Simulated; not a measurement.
# How long does HSE06 take for CuB31As31?

The system is a supercell of composition CuB31As31. A run at the HSE06 level (63 atoms, 1×1×1 shifted k mesh) finished in 31 s, on one NVIDIA GB200 GPU and 8 threads of an Arm Neoverse V2. Every run below took under a minute.

Cell: 63 atoms, edges of 9.536 Å, angles of 90°, 13.76 Å³ per atom. Single points with forces, populations and analysis of states, computed with an electronic-structure code. Settings: a 1×1×1 shifted k mesh; spin-polarised; symmetry off. Each run used one NVIDIA GB200 GPU and 8 threads of an Arm Neoverse V2.

| Method | Basis | Gap (eV) | Largest force (eV/Å) | Net moment (μB) | Wall time |
| --- | --- | --- | --- | --- | --- |
| r²SCAN | PAW, 500 eV | 0.23 | 0.076 | 1.00 | 6.1 s |
| HSE06 | PAW, 420 eV | – | 0.187 | – | 31 s |

No ratio is drawn from the two times, since the runs differ in settings. At one k point in this cell, the results of HSE06 may be off.

The HSE06 run was launched with `dft run in.yaml --threads 8 --pin off --max-ram 118750MiB --runs-dir r --events-out ev --progress --plain --backend cuda --devices 0, --max-vram 170GiB`.

Each time is the wall time of a single run on a host shared with other jobs, which makes it rough. Other jobs may have used the GPU too. The times of the program are those of a development build of December 2026. With spin, its times can include a search for a lower state. Gaps lie between the cell's highest filled and lowest empty level on the k mesh. Results belong to these settings; their convergence is not shown here.
